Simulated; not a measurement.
# SiH3Se3F: results and run times by method

SiH3Se3F (SMILES F[Si]([SeH])([SeH])[SeH]) has 8 atoms, and is taken here as neutral and with spin multiplicity 1. A run at the CCSD(T)/def2-SVP level (143 basis functions) took 17 s, on 4 threads of an Intel Xeon Platinum 8375C (Ice Lake). Every run below took under a minute.

Neighbour distances: Si–Se 2.26 to 2.27 Å, Si–F 1.60 Å, Se–H 1.47 Å. Single points, run with an electronic-structure code. Each run used 4 threads of an Intel Xeon Platinum 8375C (Ice Lake).

| Method | Basis | Energy (hartree) | Correlation energy (hartree) | HOMO–LUMO gap (eV) | Dipole (D) | Wall time | Notes |
| --- | --- | --- | --- | --- | --- | --- | --- |
| BLYP-D4 | def2-TZVPP (259 functions) | −7596.13134 | – | 4.10 | – | 2.4 s |  |
| revPBE-D4 | def2-TZVPP (259 functions) | −7595.34843 | – | 4.20 | – | 2.1 s |  |
| B97M-V | def2-TZVPP (259 functions) | −7594.59364 | – | 4.75 | – | 8.5 s |  |
| r²SCAN-D4 | def2-TZVPP (259 functions) | −7595.92476 | – | 4.65 | 1.98 | 4.8 s | also forces |
| HSE06-D4 | def2-TZVPP (259 functions) | −7594.95940 | – | 5.35 | – | 7.0 s |  |
| PBE0-D4 | def2-TZVPP (259 functions) | −7594.96105 | – | 6.11 | – | 6.5 s |  |
| r²SCAN0-D4 | def2-TZVPP (259 functions) | −7595.88550 | – | 6.41 | – | 8.5 s |  |
| PBE-QIDH | def2-TZVPP (259 functions) | −7593.90597 | – | – | – | 8.5 s | 33 frozen orbitals |
| MP2 | def2-TZVPP (259 functions) | −7591.05342 | −1.18786 | – | – | 6.0 s | 33 frozen orbitals |
| RPA@PBE | def2-TZVPP (259 functions) | −7591.58814 | −1.80810 | – | – | 4.9 s | 33 frozen orbitals |
| CCSD(T) | def2-SVP (143 functions) | −7589.76307 | −1.03300 | – | – | 17 s | 33 frozen orbitals |

On like hardware and at like settings, PBE-QIDH/def2-TZVPP took about 3.6 times as long as BLYP-D4/def2-TZVPP, MP2/def2-TZVPP about 2.6 times and RPA@PBE/def2-TZVPP about 2.1 times. No ratio to BLYP-D4/def2-TZVPP is drawn for r²SCAN-D4/def2-TZVPP or CCSD(T)/def2-SVP, since the runs differ in settings.

The CCSD(T)/def2-SVP run was launched with `dft run in.yaml --threads 4 --pin off --events-out ev --progress --plain --max-ram 11315MiB`.

Times are wall-clock times, each measured once on a shared host, where other jobs can slow it. The program was a development build of December 2026, and later builds may differ in speed. Unless noted, its times include a search for a lower state from other starts. Results belong to these settings; their convergence is not shown here.
